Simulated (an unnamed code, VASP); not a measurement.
# TiFeO2 at 2 levels of theory: results, times and hardware

The system is a periodic cell of composition TiFeO2. A run at the r²SCAN level (4 atoms, 7×7×7 k mesh) finished in 23 s in the unnamed code, on 1 thread of an Arm Neoverse N1.

Cell: 8 atoms, edges of 5.455, 3.108 and 6.235 Å, angles of 90°, 106.8° and 90°, 12.65 Å³ per atom. Single point with forces, stress and populations, run with VASP 6.6.1. Settings: plane waves to 600 eV with PAW (Fe, O, Ti_sv); a 4×6×3 k mesh; spin-polarised; PBE+U (U = 6.85 eV on Fe, 1.15 eV on Ti, 6.13 eV on O). Result: no gap, pressure −4.1 GPa, largest force 0.669 eV/Å, net moment 4.84 μB.

The forces show that the atoms are well away from equilibrium.

Another cell: 4 atoms, space group R-3m, edges of 2.884, 2.884 and 6.023 Å, angles of 90°, 103.8° and 60°, 10.42 Å³ per atom. Single point with forces, stress and fields on a grid, computed with the unnamed code. Settings: plane waves to 500 eV with PAW; a 7×7×7 k mesh; no spin polarisation. r²SCAN took 23 s on 1 thread of an Arm Neoverse N1. Result: no gap, pressure 7.2 GPa, largest force 0.753 eV/Å.

The forces show that the atoms are well away from equilibrium.

The r²SCAN run was launched with `dft run input.yaml --threads 1 --pin off --max-ram 2560MiB --backend cpu --events-out ev --progress --plain --runs-dir out`.

Each time is the wall time of a single run on a shared host, where other jobs can slow it. The unnamed code was a development build of December 2026, and later builds may differ in speed. The results hold for the settings shown, and need not be converged.
